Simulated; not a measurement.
# How long does HSE06 take for Ba8Zr5Sn3O24?

The system is a periodic cell of composition Ba8Zr5Sn3O24. A run at the HSE06 level (40 atoms, 1×1×1 shifted k mesh) needed 1.8 min, on 7 threads of an Arm Neoverse V2. Every run below took under five minutes.

Cell: 40 atoms, edges of 8.313 Å, angles of 90°, 14.36 Å³ per atom. Single point with forces, populations and analysis of states, computed with an electronic-structure code. Settings: plane waves to 420 eV with PAW; a 1×1×1 shifted k mesh; no spin polarisation; symmetry off. HSE06 took 1.8 min on 7 threads of an Arm Neoverse V2. Result: gap 6.15 eV, largest force 0.176 eV/Å.

Starting cell: 40 atoms, edges of 8.317 Å, angles of 90°, 14.38 Å³ per atom. Relaxation of the atoms and part of the cell, computed with an electronic-structure code. Further output: populations. Settings: plane waves to 420 eV with PAW; a 1×1×1 shifted k mesh; no spin polarisation; symmetry off. PBEsol took 23 s on 7 threads of an Arm Neoverse V2. Result: relaxed volume 14.36 Å³/atom, gap 4.47 eV.

The HSE06 run was launched with `dft run in.yaml --threads 7 --pin off --max-ram 13300MiB --runs-dir r --events-out ev --progress --plain`.

Times are wall-clock times, each measured once on a host shared with other jobs, which makes it rough. The times of the program are those of a development build of December 2026. Gaps are read on the k mesh, which can miss the band edges. The 1×1×1 mesh is coarse, and a denser one would cost more. The results hold for the settings shown, and need not be converged.
